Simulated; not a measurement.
# GaSiH3F: results and run times by method

GaSiH3F has 6 atoms, and is taken here with a charge of −1 and with spin multiplicity 3, which need not be its ground state. A run at the PBE0/def2-TZVPD level (164 basis functions) needed 3.6 s, on 2 threads of an Intel Xeon 6975P-C (Granite Rapids). Every run below took under ten seconds.

Neighbour distances: Ga–Si 2.70 Å, Ga–F 1.88 Å, Si–H 1.52 to 1.53 Å. Single point, computed with an electronic-structure code. Settings: def2-TZVPD (164 functions); unrestricted. PBE0 took 3.6 s on 2 threads of an Intel Xeon 6975P-C (Granite Rapids). Result: energy −2315.59240 hartree.

Another geometry was used too. Neighbour distances: Ga–Si 2.60 Å, Ga–F 1.94 Å, Si–H 1.51 to 1.54 Å. Single point, computed with an electronic-structure code. Settings: def2-SVPD (109 functions); unrestricted; no search from other starts. r²SCAN-D4 took 1.8 s on 2 threads of an Intel Xeon 6975P-C (Granite Rapids). Result: energy −2315.51087 hartree.

The highest filled level lies above zero in at least one run, where the extra charge is then held only by the finite basis.

The PBE0/def2-TZVPD run was launched with `dft run input.yaml --threads 2 --pin off --max-ram 4350MiB --events-out events.jsonl --progress --plain --runs-dir runs`.

Each time is the wall time of a single run on a host shared with other jobs, which makes it rough. The program was a development build of December 2026, and later builds may differ in speed. Unless noted, its times include a search for a lower state from other starts. Results belong to these settings; their convergence is not shown here.
